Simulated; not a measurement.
# Cd48S47Cl at 2 levels of theory: results, times and hardware

The system is a supercell of composition Cd48S47Cl with a charge of +1 per cell. A run at the HSE06 level (96 atoms, 1×1×1 shifted k mesh) finished in 2.6 min, on one NVIDIA GB300 GPU and 8 threads of an Arm Neoverse V2.

Cell: 96 atoms, edges of 12.371, 14.284 and 13.421 Å, angles of 90°, 24.70 Å³ per atom. Single point with forces, populations and analysis of states, run with an electronic-structure code. Settings: plane waves to 420 eV with PAW; a 1×1×1 shifted k mesh; no spin polarisation; symmetry off. HSE06 took 2.6 min on one NVIDIA GB300 GPU and 8 threads of an Arm Neoverse V2. Result: gap 3.05 eV, largest force 0.024 eV/Å.

Starting cell: 96 atoms, edges of 12.371, 14.284 and 13.421 Å, angles of 90°, 24.70 Å³ per atom. Its atoms' positions may differ from those above. Relaxation of the atoms, computed with an electronic-structure code. Further output: populations. Settings: plane waves to 420 eV with PAW; a 1×1×1 shifted k mesh; no spin polarisation; symmetry off. PBEsol took 11 s on one NVIDIA GB300 GPU and 8 threads of an Arm Neoverse V2. Result: gap 1.95 eV.

The HSE06 run was launched with `dft run in.yaml --threads 8 --pin off --max-ram 118750MiB --runs-dir r --events-out ev --progress --plain --backend cuda --devices 0,`.

Times are wall-clock times, each measured once on a shared host, where other jobs can slow it. Other jobs may have used the GPU too. The times of the program are those of a development build of December 2026. Gaps lie between the cell's highest filled and lowest empty level on the k mesh. The results hold for the settings shown, and need not be converged.
